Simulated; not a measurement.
What r²SCAN and CCSD(T) cost for C4H9ClSi

C4H9ClSi (SMILES Cl[SiH]1CCCC1) has 15 atoms, and is taken here as neutral and with spin multiplicity 1. A run at the CCSD(T)/def2-SVP level (137 basis functions) finished in 15 s, on 4 threads of an Arm Neoverse V2. Every run below took under a minute.

Neighbour distances include: Si–Cl 2.09 Å, Si–C 1.89 Å, C–C 1.54 to 1.55 Å, Si–H 1.49 Å. Single points, run with an electronic-structure code. Each run used 4 threads of an Arm Neoverse V2.

Method   Basis                       Energy (hartree)  Correlation energy (hartree)  HOMO–LUMO gap (eV)  Dipole (D)  Wall time  Notes
PBE0     def2-SVPD (203 functions)   −906.80871        –                             8.39                2.32        4.8 s      also forces
MP2      def2-TZVPP (334 functions)  −906.29124        −0.99841                      –                   –           6.9 s      14 frozen orbitals
CCSD(T)  def2-SVP (137 functions)    −905.75350        −0.89148                      –                   –           15 s       14 frozen orbitals

No ratio to PBE0/def2-SVPD is drawn for MP2/def2-TZVPP or CCSD(T)/def2-SVP, since the runs differ in settings.

Another geometry was used too. Neighbour distances include: Si–Cl 2.02 Å, Si–C 1.91 Å, C–C 1.53 Å, Si–H 1.46 Å. Single point, computed with an electronic-structure code. Settings: def2-SVP (137 functions); no search from other starts. r²SCAN-D4 took 1.7 s on 4 threads of an Arm Neoverse V2. Result: energy −907.09801 hartree.

The CCSD(T)/def2-SVP run was launched with:
    dft run input.yaml --threads 4 --pin off --max-ram 7830MiB --events-out events.jsonl --progress --plain --runs-dir runs

Times are wall-clock times, each measured once on a host shared with other jobs, which makes it rough. The times of the program are those of a development build of December 2026. Unless noted, its times include a search for a lower state from other starts. Results belong to these settings; their convergence is not shown here.
